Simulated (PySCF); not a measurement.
# C3H6N2 at 2 levels of theory: results, times and hardware

C3H6N2 (SMILES C1=[NH+][CH-]NC1) has 11 atoms, and is taken here as neutral and with spin multiplicity 1. A run at the ωB97X-D3(BJ)/ma-def2-SVP level (120 basis functions) needed 7.8 s in PySCF, on 1 thread of an Intel Xeon Platinum 8175M (Skylake). Every run below took under a minute.

Neighbour distances: C–N 1.32 to 1.47 Å, C–C 1.51 Å, N–H 1.01 Å, C–H 1.09 to 1.13 Å. Single points, computed with PySCF 2.14.0 (with in-house routines). Settings: density fitting. Each one ran with 1 thread of an Intel Xeon Platinum 8175M (Skylake).
- r²SCAN-D3(BJ) (def2-SVP, 100 functions): 16 s; energy −227.04144 hartree, HOMO–LUMO gap 2.40 eV, dipole 2.13 D
- ωB97X-D3(BJ) (ma-def2-SVP, 120 functions; continuum solvent, dichloromethane): 7.8 s; energy −227.28290 hartree, HOMO–LUMO gap 7.86 eV, dipole 3.52 D

No cost ratio is given, since the runs differ in settings.

Times are wall-clock times, each measured once on a host shared with other jobs, which makes it rough. The results hold for the settings shown, and need not be converged.
